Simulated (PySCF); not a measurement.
Timings for C6H6O3: LC-ωPBE and PBE0

C6H6O3 (SMILES CC(=O)OCc1cc1=O) has 15 atoms, and is taken here as neutral and with spin multiplicity 1. An NMR calculation at the PBE0/pcSseg-1 level (183 basis functions) needed 25 s in PySCF, on 1 thread of an Arm Neoverse V2. Every run below took under a minute.

Neighbour distances: C–O 1.19 to 1.43 Å, C–C 1.35 to 1.50 Å, C–H 1.07 to 1.10 Å. NMR calculations with field gradients, computed with PySCF 2.14.0 (with in-house routines). Settings: density fitting. Hardware for each run: 1 thread of an Arm Neoverse V2.

Method   Basis                     Mean C shielding (ppm)  Mean H shielding (ppm)  HOMO–LUMO gap (eV)  Wall time  Notes
LC-ωPBE  IGLO-II (234 functions)   64.2                    27.80                   11.55               40 s       continuum solvent, acetone
PBE0     pcSseg-1 (183 functions)  62.0                    27.36                   6.04                25 s

No ratio is drawn from the two times, since the runs differ in settings.

Times are wall-clock times, each measured once on a shared host, where other jobs can slow it. The results hold for the settings shown, and need not be converged.
